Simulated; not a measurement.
# How long does HSE06 take for CdF2?

The system is a crystal of composition CdF2. A run at the HSE06 level (6 atoms, 2×2×4 k mesh) took 8.7 s, on 4 threads of an Arm Neoverse V2. Every run below took under ten seconds.

Cell: 6 atoms, space group P4_2/mnm, edges of 5.103, 5.103 and 3.516 Å, angles of 90°, 15.26 Å³ per atom. Single points with forces and stress, run with an electronic-structure code. Settings: no spin polarisation.

| Method | Basis | k mesh | Gap (eV) | Pressure (GPa) | Largest force (eV/Å) | Wall time | Hardware | Notes |
| --- | --- | --- | --- | --- | --- | --- | --- | --- |
| PBE | PAW, 420 eV | 4×4×6 | 2.92 | 4.1 | 0.029 | 1.5 s | 4 threads, Arm Neoverse V2 | also fields on a grid |
| r²SCAN | PAW, 500 eV | 4×4×6 | 3.57 | 0.0 | 0.000 | 5.5 s | 2 threads, Arm Neoverse V2 |  |
| HSE06 | PAW, 420 eV | 2×2×4 | 4.98 | 1.4 | 0.003 | 8.7 s | 4 threads, Arm Neoverse V2 | also fields on a grid |

No ratio to PBE is drawn for r²SCAN or HSE06, since the runs differ in hardware or settings.

The HSE06 run was launched with `dft run input.yaml --threads 4 --pin off --max-ram 4608MiB --backend cpu --events-out ev --progress --plain --runs-dir out`.

Each time is the wall time of a single run on a shared host, where other jobs can slow it. The times of the program are those of a development build of December 2026. Gaps are read on the k mesh, which can miss the band edges. Results belong to these settings; their convergence is not shown here.
